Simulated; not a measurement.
The cost of calculations on As4Te5

As4Te5 has 9 atoms, and is taken here with a charge of −1 and with spin multiplicity 2. A run at the PBE0-D4/def2-SVP level (258 basis functions) needed 46 s, on 4 threads of an Arm Neoverse V2, building on an earlier run. Every run below took under five minutes.

Neighbour distances: As–Te 2.57 to 2.88 Å, As–As 2.44 Å. Single points, computed with an electronic-structure code. Settings: def2-SVP (258 functions); unrestricted; no search from other starts; core potential; started from an earlier run. Each one ran with 4 threads of an Arm Neoverse V2.

Method   Energy (hartree)  Wall time
PBE-D4   −10281.54842      15 s
PBE0-D4  −10281.85873      46 s

No ratio is drawn from the two times, because of a start from an earlier run.

Neighbour distances at the start: As–Te 2.62 to 2.66 Å, As–As 2.45 Å. Geometry optimisation, computed with an electronic-structure code. Settings: def2-SVP (258 functions); unrestricted; no search from other starts; core potential. r²SCAN-D4 took 4.7 min on 4 threads of an Arm Neoverse V2. Result: energy −10283.37910 hartree.

The PBE0-D4 run was launched with:
    dft run in.yaml --threads 4 --pin off --events-out ev --progress --plain --max-ram 6963MiB

Times are wall-clock times, each measured once on a shared host, where other jobs can slow it. The times of the program are those of a development build of December 2026. Results belong to these settings; their convergence is not shown here.
